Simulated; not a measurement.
# What HF and r²SCAN cost for C2H11PSi3

C2H11PSi3 (SMILES [SiH3]C=C[SiH2]P[SiH3]) has 17 atoms, and is taken here as neutral and with spin multiplicity 1. A run at the r²SCAN-D4/def2-SVP level (155 basis functions) finished in 2.0 s, on 4 threads of an Arm Neoverse V1. Every run below took under ten seconds.

Neighbour distances include: Si–P 2.23 to 2.24 Å, Si–C 1.88 Å, C–C 1.33 Å, P–H 1.38 Å. Single points, computed with an electronic-structure code. Hardware for each run: 4 threads of an Arm Neoverse V1.

| Method | Basis | Energy (hartree) | Wall time | Notes |
| --- | --- | --- | --- | --- |
| r²SCAN-D4 | def2-SVP (155 functions) | −1292.04072 | 2.0 s | no search from other starts |
| HF | STO-3G (57 functions) | −1274.94313 | 0.24 s |  |

No ratio is drawn from the two times, since the runs differ in settings.

The r²SCAN-D4/def2-SVP run was launched with `dft run input.yaml --threads 4 --pin off --max-ram 7830MiB --events-out events.jsonl --progress --plain --runs-dir runs`.

Each time is the wall time of a single run on a shared host, where other jobs can slow it. The times of the program are those of a development build of December 2026. Unless noted, its times include a search for a lower state from other starts. Results belong to these settings; their convergence is not shown here.
